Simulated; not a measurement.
Mg2S2: results and run times by method

Mg2S2 has 4 atoms, and is taken here with a charge of +1 and with spin multiplicity 2. A run at the CCSD(T)/def2-TZVPP level (148 basis functions) needed 64 s, on 4 threads of an Arm Neoverse V2, building on an earlier run. Every run below took under five minutes.

Neighbour distances: S–S 2.23 Å, Mg–S 2.38 Å. Single points, computed with an electronic-structure code. Settings: unrestricted; no search from other starts; started from an earlier run. Each run used 4 threads of an Arm Neoverse V2.

Method      Basis                       Energy (hartree)  Correlation energy (hartree)  Wall time  Notes
PBE-D4      def2-TZVP (138 functions)   −1195.80951       –                             1.4 s
r²SCAN-D4   def2-TZVP (138 functions)   −1196.28601       –                             4.1 s
B3LYP-D4    def2-TZVP (138 functions)   −1196.46020       –                             2.3 s
r²SCAN0-D4  def2-TZVP (138 functions)   −1196.26053       –                             4.3 s
ωB97M-V     def2-TZVP (138 functions)   −1196.31253       –                             19 s
B2PLYP      def2-TZVP (138 functions)   −1195.99779       –                             2.8 s      12 frozen orbitals
MP2         def2-TZVP (138 functions)   −1194.83966       −0.70172                      1.6 s      12 frozen orbitals
RPA@PBE     def2-TZVP (138 functions)   −1195.22833       −1.13177                      2.4 s      12 frozen orbitals
CCSD(T)     def2-TZVPP (148 functions)  −1194.91092       −0.77285                      64 s       12 frozen orbitals

No ratio to PBE-D4/def2-TZVP is drawn for the higher levels, because of different settings or a start from an earlier run. The T1 diagnostic reaches 0.053, so coupled cluster is less dependable here than usual.

The CCSD(T)/def2-TZVPP run was launched with:
    dft run in.yaml --threads 4 --pin off --events-out ev --progress --plain --max-ram 3916MiB

Times are wall-clock times, each measured once on a shared host, where other jobs can slow it. The program was a development build of December 2026, and later builds may differ in speed. The results hold for the settings shown, and need not be converged.
